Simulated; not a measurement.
# ZrB: results and run times by method

ZrB has 2 atoms, and is taken here as neutral and with spin multiplicity 2. A run at the B2PLYP/def2-QZVPP level (138 basis functions) finished in 58 s, on one NVIDIA H100 GPU and 2 threads of an AMD EPYC 7R13 (Zen 3).

Neighbour distances: Zr–B 2.04 Å. Single points, computed with an electronic-structure code. Settings: core potential.

| Method | Basis | Energy (hartree) | Correlation energy (hartree) | Wall time | Hardware | Notes |
| --- | --- | --- | --- | --- | --- | --- |
| BLYP | def2-QZVPP (138 functions) | −71.62211 | – | 36 s | 1 × NVIDIA H100 + 2 threads, AMD EPYC 7R13 (Zen 3) | unrestricted |
| PBE | def2-QZVPP (138 functions) | −71.62803 | – | 37 s | 1 × NVIDIA H100 + 2 threads, AMD EPYC 7R13 (Zen 3) | unrestricted |
| B97M-V | def2-QZVPP (138 functions) | −71.66616 | – | 53 s | 1 × NVIDIA H100 + 2 threads, AMD EPYC 7R13 (Zen 3) | unrestricted |
| r²SCAN | def2-QZVPP (138 functions) | −71.65971 | – | 36 s | 1 × NVIDIA H100 + 2 threads, AMD EPYC 7R13 (Zen 3) | unrestricted |
| HF | def2-QZVPP (138 functions) | −71.01120 | – | 56 s | 1 thread, AMD EPYC 7R13 (Zen 3) | unrestricted |
| B3LYP | def2-QZVPP (138 functions) | −71.66976 | – | 40 s | 1 × NVIDIA H100 + 2 threads, AMD EPYC 7R13 (Zen 3) | unrestricted |
| PBE0 | def2-QZVPP (138 functions) | −71.60025 | – | 33 s | 1 × NVIDIA H100 + 2 threads, AMD EPYC 7R13 (Zen 3) | unrestricted |
| ωB97M-V | def2-QZVPP (138 functions) | −71.54170 | – | 56 s | 1 × NVIDIA H100 + 2 threads, AMD EPYC 7R13 (Zen 3) | unrestricted |
| B2PLYP | def2-QZVPP (138 functions) | −71.45709 | – | 58 s | 1 × NVIDIA H100 + 2 threads, AMD EPYC 7R13 (Zen 3) | 5 frozen orbitals; unrestricted |
| RPA@PBE | def2-SVP (45 functions) | −71.19223 | −0.27951 | 43 s | 1 thread, AMD EPYC 7R13 (Zen 3) | 5 frozen orbitals; unrestricted |
| CCSDT(Q) | def2-SVP (45 functions) | −71.11098 | −0.19688 | 38 s | 1 thread, AMD EPYC 7R13 (Zen 3) | 5 frozen orbitals; restricted open-shell |
| CCSDTQ | def2-SVP (45 functions) | −71.11103 | −0.19693 | 26 s | 1 × NVIDIA H100 + 5 threads, AMD EPYC 7R13 (Zen 3) | 5 frozen orbitals; restricted open-shell |
| full CI | def2-SVP (45 functions) | −71.11142 | – | 2.0 min | 1 × NVIDIA H100 + 5 threads, AMD EPYC 7R13 (Zen 3) | 5 frozen orbitals; restricted open-shell |

No ratio to PBE/def2-QZVPP is drawn for the higher levels, because of different hardware or settings or searches for a lower state. ⟨S²⟩ of the unrestricted determinant reaches 2.88, against 0.75 for a pure spin state. The T1 diagnostic reaches 0.059, so coupled cluster is less dependable here than usual.

The B2PLYP/def2-QZVPP run was launched with `dft run in.yaml --threads 2 --pin off --events-out ev --progress --plain --max-ram 24576MiB --backend cuda --devices 0, --max-vram 18GiB`.

Times are wall-clock times, each measured once on a shared host, where other jobs can slow it. Other jobs may have used the GPU too. The program was a development build of December 2026, and later builds may differ in speed. Unless noted, its times include a search for a lower state from other starts. The results hold for the settings shown, and need not be converged.
